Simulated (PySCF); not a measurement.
# C5H9ClO2: results and run times by method

C5H9ClO2 (SMILES COCC(C)C(=O)Cl) has 17 atoms, and is taken here as neutral and with spin multiplicity 1. An NMR calculation at the PBE0/IGLO-II level (243 basis functions) finished in 34 s in PySCF, on 1 thread of an Arm Neoverse V1. Every run below took under a minute.

Neighbour distances: C–Cl 1.77 Å, C–O 1.18 to 1.41 Å, C–C 1.50 to 1.53 Å, C–H 1.09 to 1.10 Å. NMR calculations, run with PySCF 2.14.0 (with in-house routines). Settings: density fitting. Each run used 1 thread of an Arm Neoverse V1.

| Method | Basis | Mean C shielding (ppm) | Mean H shielding (ppm) | HOMO–LUMO gap (eV) | Wall time | Notes |
| --- | --- | --- | --- | --- | --- | --- |
| KT2 | STO-3G (53 functions) | 173.7 | 31.15 | 3.66 | 10 s | also field gradients and a triplet excitation |
| PBE0 | IGLO-II (243 functions) | 108.1 | 29.26 | 6.61 | 34 s | continuum solvent, chloroform |

No cost ratio is given, since the runs differ in settings.

Times are wall-clock times, each measured once on a shared host, where other jobs can slow it. The results hold for the settings shown, and need not be converged.
